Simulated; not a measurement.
# How long does CCSD(T) take for Cs2H2?

Cs2H2 has 4 atoms, and is taken here with a charge of −1 and with spin multiplicity 2. A run at the CCSD(T)/def2-TZVPD level (82 basis functions) needed 6.0 s, on 4 threads of an Arm Neoverse V2, building on an earlier run. Every run below took under ten seconds.

Neighbour distances: Cs–Cs 4.24 Å, Cs–H 2.73 Å. Single points, computed with an electronic-structure code. Settings: def2-TZVPD (82 functions); unrestricted; core potential. Each run used 4 threads of an Arm Neoverse V2.

| Method | Energy (hartree) | Correlation energy (hartree) | Wall time | Notes |
| --- | --- | --- | --- | --- |
| PBE-D4 | −41.49759 | – | 2.4 s | no search from other starts; started from an earlier run |
| r²SCAN-D4 | −41.48881 | – | 5.0 s | no search from other starts; started from an earlier run |
| PBE0-D4 | −41.47923 | – | 8.0 s |  |
| CCSD(T) | −41.09973 | −0.28936 | 6.0 s | no frozen orbitals; no search from other starts; started from an earlier run |

No ratio to PBE-D4 is drawn for r²SCAN-D4, PBE0-D4 or CCSD(T), because of different settings or a start from an earlier run. The highest filled level lies above zero in at least one run, where the extra charge is then held only by the finite basis. The T1 diagnostic reaches 0.082, so coupled cluster is less dependable here than usual.

The CCSD(T) run was launched with `dft run in.yaml --threads 4 --pin off --events-out ev --progress --plain --max-ram 3916MiB`.

Each time is the wall time of a single run on a shared host, where other jobs can slow it. The times of the program are those of a development build of December 2026. Unless noted, its times include a search for a lower state from other starts. Results belong to these settings; their convergence is not shown here.
